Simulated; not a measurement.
Timings for C12H8F6IP: PBE, PBE-QIDH and more

C12H8F6IP has 28 atoms, and is taken here with a charge of +1 and with spin multiplicity 2. A run at the PBE-QIDH/def2-mTZVPP level (475 basis functions) needed 30 s, on one NVIDIA H100 GPU and 2 threads of an AMD EPYC 7R13 (Zen 3). Every run below took under a minute.

Neighbour distances include: C–I 2.12 Å, P–F 1.58 to 1.62 Å, C–F 1.37 Å, C–C 1.39 to 1.49 Å. No bond of normal length joins PF5 and C12H8FI, which come within 2.46 Å. Single points, computed with an electronic-structure code. Settings: unrestricted; density fitting; core potential. Each run used one NVIDIA H100 GPU and 2 threads of an AMD EPYC 7R13 (Zen 3).

Method    Basis                        Energy (hartree)  Wall time  Notes
PBE-D4    def2-TZVP (693 functions)    −1699.24602       14 s       no search from other starts; started from an earlier run
LC-ωPBE   def2-TZVP (693 functions)    −1699.74396       17 s       no search from other starts; started from an earlier run
PBE0-D4   def2-TZVP (693 functions)    −1699.30829       16 s       no search from other starts
PBE-QIDH  def2-mTZVPP (475 functions)  −1698.42533       30 s       27 frozen orbitals; also forces

No ratio to PBE-D4/def2-TZVP is drawn for LC-ωPBE/def2-TZVP, PBE0-D4/def2-TZVP or PBE-QIDH/def2-mTZVPP, because of different settings or a start from an earlier run.

The PBE-QIDH/def2-mTZVPP run was launched with:
    dft run in.yaml --threads 2 --pin off --events-out ev --progress --plain --max-ram 32768MiB --backend cuda --devices 0, --max-vram 18GiB

Times are wall-clock times, each measured once on a host shared with other jobs, which makes it rough. Other jobs may have used the GPU too. The times of the program are those of a development build of December 2026. Unless noted, its times include a search for a lower state from other starts. The results hold for the settings shown, and need not be converged.
